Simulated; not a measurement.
# How long does RPA@PBE take for C44H54Si2?

C44H54Si2 (SMILES CC(C)[Si](C#Cc1c2cc3ccccc3cc2c(C#C[Si](C(C)C)(C(C)C)C(C)C)c2cc3ccccc3cc12)(C(C)C)C(C)C) has 100 atoms, and is taken here as neutral and with spin multiplicity 1. A run at the RPA@PBE/def2-SVP level (922 basis functions) finished in 24 s, on one NVIDIA H100 GPU and 4 threads of an AMD EPYC 7R13 (Zen 3), building on an earlier run. Every run below took under a minute.

Neighbour distances: Si–C 1.84 to 1.93 Å, C–C 1.24 to 1.54 Å, C–H 1.10 to 1.12 Å. Single points, computed with an electronic-structure code. Settings: no search from other starts. Hardware for each run: one NVIDIA H100 GPU and 4 threads of an AMD EPYC 7R13 (Zen 3).

| Method | Basis | Energy (hartree) | Correlation energy (hartree) | HOMO–LUMO gap (eV) | Dipole (D) | Wall time | Notes |
| --- | --- | --- | --- | --- | --- | --- | --- |
| PBE-D4 | def2-SVP (922 functions) | −2284.35916 | – | 0.92 | – | 6.5 s | density fitting; started from an earlier run |
| r²SCAN-D4 | def2-SVP (922 functions) | −2285.75915 | – | 1.00 | – | 8.0 s | density fitting; started from an earlier run |
| HF | 6-31G (530 functions) | −2274.71772 | – | 5.70 | – | 3.2 s | density fitting |
| B3LYP-D4 | 6-31G (530 functions) | −2287.97237 | – | 1.86 | – | 4.8 s | density fitting |
| PBE0-D4 | def2-SVP (922 functions) | −2284.63559 | – | 2.04 | 0.07 | 11 s | density fitting; started from an earlier run; also forces |
| B2PLYP | def2-SVP (922 functions) | −2284.58616 | – | – | – | 15 s | 54 frozen orbitals; density fitting; started from an earlier run |
| RPA@PBE | def2-SVP (922 functions) | −2283.55347 | −9.84173 | – | – | 24 s | 54 frozen orbitals; started from an earlier run |

No ratio to PBE-D4/def2-SVP is drawn for the higher levels, because of different settings or a start from an earlier run.

The RPA@PBE/def2-SVP run was launched with `dft run in.yaml --threads 4 --pin off --events-out ev --progress --plain --max-ram 46080MiB --backend cuda --devices 0, --max-vram 37GiB`.

Times are wall-clock times, each measured once on a host shared with other jobs, which makes it rough. Other jobs may have used the GPU too. The program was a development build of December 2026, and later builds may differ in speed. Results belong to these settings; their convergence is not shown here.
